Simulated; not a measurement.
# CH2AlKSi at 2 levels of theory: results, times and hardware

CH2AlKSi (SMILES [AlH2][C]1=[Si+][K-]1) has 6 atoms, and is taken here as neutral and with spin multiplicity 1. A run at the r²SCAN-D4/def2-SVP level (84 basis functions) took 1.0 s, on 2 threads of an Intel Xeon Platinum 8581C (Emerald Rapids). Every run below took under ten seconds.

Neighbour distances include: K–Si 3.10 Å, K–C 2.57 Å, Si–C 1.73 Å, Al–C 1.90 Å. Single points, run with an electronic-structure code. Hardware for each run: 2 threads of an Intel Xeon Platinum 8581C (Emerald Rapids).
- r²SCAN-D4 (def2-SVP, 84 functions; no search from other starts): 1.0 s; energy −1170.70219 hartree
- HF (STO-3G, 38 functions): 0.12 s; energy −1156.11578 hartree

No cost ratio is given, since the runs differ in settings.

The r²SCAN-D4/def2-SVP run was launched with `dft run input.yaml --threads 2 --pin off --max-ram 4350MiB --events-out events.jsonl --progress --plain --runs-dir runs`.

Times are wall-clock times, each measured once on a shared host, where other jobs can slow it. The times of the program are those of a development build of December 2026. Unless noted, its times include a search for a lower state from other starts. The results hold for the settings shown, and need not be converged.
